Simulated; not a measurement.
# How long does HSE06 take for Li32AsF31?

The system is a supercell of composition Li32AsF31 with a charge of −2 per cell. A run at the HSE06 level (64 atoms, 1×1×1 shifted k mesh) needed 81 s, on 7 threads of an Arm Neoverse V2. Every run below took under five minutes.

Cell: 64 atoms, edges of 8.015 Å, angles of 90°, 8.05 Å³ per atom. Single point with forces, populations and analysis of states, computed with an electronic-structure code. Settings: plane waves to 420 eV with PAW; a 1×1×1 shifted k mesh; no spin polarisation; symmetry off. HSE06 took 81 s on 7 threads of an Arm Neoverse V2. Result: gap 5.49 eV, largest force 0.062 eV/Å.

Starting cell: 64 atoms, edges of 8.015 Å, angles of 90°, 8.05 Å³ per atom. Its atoms' positions may differ from those above. Relaxation of the atoms, run with an electronic-structure code. Further output: populations. Settings: plane waves to 420 eV with PAW; a 1×1×1 shifted k mesh; no spin polarisation; symmetry off. PBEsol took 52 s on 7 threads of an Arm Neoverse V2. Result: gap 4.04 eV.

The HSE06 run was launched with `dft run in.yaml --threads 7 --pin off --max-ram 13300MiB --runs-dir r --events-out ev --progress --plain`.

Each time is the wall time of a single run on a host shared with other jobs, which makes it rough. The times of the program are those of a development build of December 2026. Gaps lie between the cell's highest filled and lowest empty level on the k mesh. The 1×1×1 mesh is coarse, and a denser one would cost more. Results belong to these settings; their convergence is not shown here.
